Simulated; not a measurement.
# What PBE and CCSD(T) cost for C5H10O3

C5H10O3 has 18 atoms, and is taken here with a charge of +1 and with spin multiplicity 2. A run at the CCSD(T)/def2-TZVPP level (388 basis functions) finished in 5.8 min, on one NVIDIA H100 GPU and 2 threads of an AMD EPYC 7R13 (Zen 3). Every run below took under ten minutes.

Neighbour distances: C–O 1.20 to 1.43 Å, C–C 1.50 to 1.52 Å, C–H 1.09 to 1.10 Å. Single points, computed with an electronic-structure code. Settings: unrestricted. Each one ran with one NVIDIA H100 GPU and 2 threads of an AMD EPYC 7R13 (Zen 3).

| Method | Basis | Energy (hartree) | Correlation energy (hartree) | Wall time | Notes |
| --- | --- | --- | --- | --- | --- |
| PBE-D4 | def2-TZVPP (388 functions) | −421.57249 | – | 8.5 s |  |
| r²SCAN-D4 | def2-TZVPP (388 functions) | −421.82984 | – | 9.6 s |  |
| B3LYP-D4 | def2-TZVPP (388 functions) | −422.06952 | – | 6.5 s |  |
| PBE0-D4 | def2-TZVPP (388 functions) | −421.57209 | – | 8.0 s |  |
| ωB97M-V | def2-TZVPP (388 functions) | −421.86604 | – | 11 s |  |
| B2PLYP | def2-TZVPP (388 functions) | −421.70347 | – | 7.0 s | 8 frozen orbitals |
| MP2 | def2-QZVPP (756 functions) | −421.20722 | −1.59187 | 17 s | 8 frozen orbitals |
| CCSD(T) | def2-TZVPP (388 functions) | −421.21144 | −1.61532 | 5.8 min | 8 frozen orbitals |

No ratio to PBE-D4/def2-TZVPP is drawn for the higher levels, because of different settings or searches for a lower state.

The CCSD(T)/def2-TZVPP run was launched with `dft run in.yaml --threads 2 --pin off --events-out ev --progress --plain --max-ram 22528MiB --backend cuda --devices 0, --max-vram 18GiB`.

Each time is the wall time of a single run on a host shared with other jobs, which makes it rough. Other jobs may have used the GPU too. The program was a development build of December 2026, and later builds may differ in speed. Unless noted, its times include a search for a lower state from other starts. Results belong to these settings; their convergence is not shown here.
